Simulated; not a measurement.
# Timings for LiH2O2: PBE, CCSD(T) and more

LiH2O2 (SMILES OO.[Li+]) has 5 atoms, and is taken here with a charge of +1 and with spin multiplicity 1. A run at the CCSD(T)/def2-TZVPPD level (136 basis functions) finished in 13 s, on 2 threads of an Intel Xeon Platinum 8488C (Sapphire Rapids).

Neighbour distances: O–O 1.43 Å, O–H 0.97 Å. No bond of normal length joins Li and H2O2, which come within 3.80 Å. Single points, run with an electronic-structure code. Settings: def2-TZVPPD (136 functions). Hardware for each run: 2 threads of an Intel Xeon Platinum 8488C (Sapphire Rapids).
- PBE-D4: 1.2 s; energy −158.74467 hartree
- r²SCAN-D4: 2.3 s; energy −158.84352 hartree
- B3LYP-D4: 1.5 s; energy −158.92870 hartree
- PBE0-D4: 1.4 s; energy −158.74050 hartree, HOMO–LUMO gap 6.27 eV
- ωB97M-V: 4.1 s; energy −158.86625 hartree
- CCSD(T) (2 frozen orbitals): 13 s; energy −158.65666 hartree, correlation energy −0.55714 hartree

With matching settings and hardware, r²SCAN-D4 took about 2.0 times as long as PBE-D4, ωB97M-V about 3.5 times and CCSD(T) about 11 times.

The CCSD(T) run was launched with `dft run in.yaml --threads 2 --pin off --events-out ev --progress --plain --max-ram 5222MiB`.

Times are wall-clock times, each measured once on a shared host, where other jobs can slow it. The program was a development build of December 2026, and later builds may differ in speed. Unless noted, its times include a search for a lower state from other starts. Results belong to these settings; their convergence is not shown here.
